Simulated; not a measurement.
# How long does HSE06 take for BeAl46N48?

The system is a supercell of composition BeAl46N48 with a charge of −4 per cell. A run at the HSE06 level (95 atoms, 1×1×1 shifted k mesh) needed 2.3 min, on 8 threads of an AMD EPYC 7R43 (Zen 3). Every run below took under five minutes.

Cell: 95 atoms, edges of 10.842, 10.842 and 10.035 Å, angles of 90°, 90° and 120°, 10.75 Å³ per atom. Single points with forces, run with an electronic-structure code. Settings: a 1×1×1 shifted k mesh; no spin polarisation. Each one ran with 8 threads of an AMD EPYC 7R43 (Zen 3).

| Method | Basis | Gap (eV) | Largest force (eV/Å) | Wall time |
| --- | --- | --- | --- | --- |
| r²SCAN | PAW (an earlier set), 500 eV | 4.19 | 0.230 | 12 s |
| HSE06 | PAW (an earlier set), 420 eV | 4.95 | 0.241 | 2.3 min |

No ratio is drawn from the two times, since the runs differ in settings.

The HSE06 run was launched with `dft run input.yaml --threads 8 --pin off --max-ram 18841MiB --backend cpu --events-out ev --progress --plain --runs-dir out`.

Times are wall-clock times, each measured once on a host shared with other jobs, which makes it rough. The times of the program are those of a development build of December 2026. Gaps lie between the cell's highest filled and lowest empty level on the k mesh. The results hold for the settings shown, and need not be converged.
